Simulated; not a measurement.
# What PBE0 and CCSD(T) cost for LiBSi2H3Br

LiBSi2H3Br has 8 atoms, and is taken here as neutral and with spin multiplicity 1. A run at the CCSD(T)/def2-SVP level (106 basis functions) finished in 7.5 s, on 2 threads of an Arm Neoverse V2. Every run below took under ten seconds.

Neighbour distances include: Si–Br 2.47 Å, Li–Br 2.44 Å, Si–Si 2.23 Å, B–Si 1.96 to 2.02 Å. Single points, computed with an electronic-structure code. Each one ran with 2 threads of an Arm Neoverse V2.

| Method | Basis | Energy (hartree) | Correlation energy (hartree) | HOMO–LUMO gap (eV) | Dipole (D) | Wall time | Notes |
| --- | --- | --- | --- | --- | --- | --- | --- |
| PBE0 | def2-TZVPD (224 functions) | −3186.76845 | – | 4.75 | 3.08 | 9.6 s | also forces |
| MP2 | def2-TZVPP (224 functions) | −3184.85412 | −0.68097 | – | – | 5.7 s | 20 frozen orbitals |
| CCSD(T) | def2-SVP (106 functions) | −3184.21585 | −0.59483 | – | – | 7.5 s | 20 frozen orbitals |

No ratio to PBE0/def2-TZVPD is drawn for MP2/def2-TZVPP or CCSD(T)/def2-SVP, since the runs differ in settings.

The CCSD(T)/def2-SVP run was launched with `dft run input.yaml --threads 2 --pin off --max-ram 4350MiB --events-out events.jsonl --progress --plain --runs-dir runs`.

Times are wall-clock times, each measured once on a shared host, where other jobs can slow it. The times of the program are those of a development build of December 2026. Unless noted, its times include a search for a lower state from other starts. The results hold for the settings shown, and need not be converged.
